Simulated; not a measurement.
# Timings for Mg8In17S31: PBEsol and HSE06

The system is a supercell of composition Mg8In17S31 with a charge of −1 per cell. A run at the HSE06 level (56 atoms, 1×1×1 shifted k mesh) took 73 s, on one NVIDIA H100 GPU and 2 threads of an AMD EPYC 7R13 (Zen 3). Every run below took under five minutes.

Cell: 56 atoms, edges of 10.759 Å, angles of 90°, 22.24 Å³ per atom. Single point with forces, populations and analysis of states, run with an electronic-structure code. Settings: plane waves to 420 eV with PAW; a 1×1×1 shifted k mesh; no spin polarisation; symmetry off. HSE06 took 73 s on one NVIDIA H100 GPU and 2 threads of an AMD EPYC 7R13 (Zen 3). Result: gap 0.98 eV, largest force 0.114 eV/Å.

Starting cell: 56 atoms, edges of 10.759 Å, angles of 90°, 22.24 Å³ per atom. Its atoms' positions may differ from those above. Relaxation of the atoms, run with an electronic-structure code. Further output: populations. Settings: plane waves to 420 eV with PAW; a 1×1×1 shifted k mesh; no spin polarisation; symmetry off. PBEsol took 24 s on one NVIDIA H100 GPU and 2 threads of an AMD EPYC 7R13 (Zen 3). Result: gap 0.46 eV.

The HSE06 run was launched with `dft run in.yaml --threads 2 --pin off --max-ram 30400MiB --runs-dir r --events-out ev --progress --plain --backend cuda --devices 0, --max-vram 18GiB`.

Times are wall-clock times, each measured once on a host shared with other jobs, which makes it rough. Other jobs may have used the GPU too. The program was a development build of December 2026, and later builds may differ in speed. Gaps lie between the cell's highest filled and lowest empty level on the k mesh. The results hold for the settings shown, and need not be converged.
